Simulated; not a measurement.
# CLiSSe at 2 levels of theory: results, times and hardware

CLiSSe (SMILES S=[C+][Li-][Se]) has 4 atoms, and is taken here as neutral and with spin multiplicity 2. A run at the r²SCAN-D4/def2-SVP level (73 basis functions) needed 82 s, on 1 thread of an Intel Xeon at 2.5 GHz (Skylake/Cascade Lake).

Neighbour distances: Li–Se 2.33 Å, C–S 1.52 Å, Li–C 2.04 Å. Single points, run with an electronic-structure code. Settings: unrestricted. Hardware for each run: 1 thread of an Intel Xeon at 2.5 GHz (Skylake/Cascade Lake).
- r²SCAN-D4 (def2-SVP, 73 functions; no search from other starts): 82 s; energy −2844.80699 hartree
- HF (STO-3G, 37 functions): 26 s; energy −2811.46121 hartree

No cost ratio is given, since the runs differ in settings. ⟨S²⟩ of the unrestricted determinant reaches 1.02, against 0.75 for a pure spin state.

The r²SCAN-D4/def2-SVP run was launched with `dft run input.yaml --threads 1 --pin off --max-ram 2610MiB --events-out events.jsonl --progress --plain --runs-dir runs`.

Times are wall-clock times, each measured once on a shared host, where other jobs can slow it. The times of the program are those of a development build of December 2026. Unless noted, its times include a search for a lower state from other starts. Results belong to these settings; their convergence is not shown here.
